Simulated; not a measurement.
# What PBE and CCSD(T) cost for AlB2H2F

AlB2H2F has 6 atoms, and is taken here as neutral and with spin multiplicity 1. A run at the CCSD(T)/def2-TZVPP level (163 basis functions) took 19 s, on 2 threads of an Arm Neoverse V1. Every run below took under a minute.

Neighbour distances: Al–B 2.16 Å, B–F 1.28 Å, B–B 1.53 Å, B–H 1.21 Å. Single points, run with an electronic-structure code. Settings: def2-TZVPP (163 functions). Each one ran with 2 threads of an Arm Neoverse V1.
- PBE-D4: 1.4 s; energy −392.91116 hartree
- r²SCAN-D4: 3.3 s; energy −393.11176 hartree
- B3LYP-D4: 2.2 s; energy −393.25953 hartree
- PBE0-D4: 1.9 s; energy −392.93912 hartree, HOMO–LUMO gap 3.65 eV
- ωB97M-V: 6.5 s; energy −393.15348 hartree
- CCSD(T) (8 frozen orbitals): 19 s; energy −392.48773 hartree, correlation energy −0.56547 hartree

At the same numerical settings on the same kind of machine, r²SCAN-D4 took about 2.5 times as long as PBE-D4, ωB97M-V about 4.8 times and CCSD(T) about 14 times.

The CCSD(T) run was launched with `dft run in.yaml --threads 2 --pin off --events-out ev --progress --plain --max-ram 4352MiB`.

Each time is the wall time of a single run on a shared host, where other jobs can slow it. The times of the program are those of a development build of December 2026. Unless noted, its times include a search for a lower state from other starts. Results belong to these settings; their convergence is not shown here.
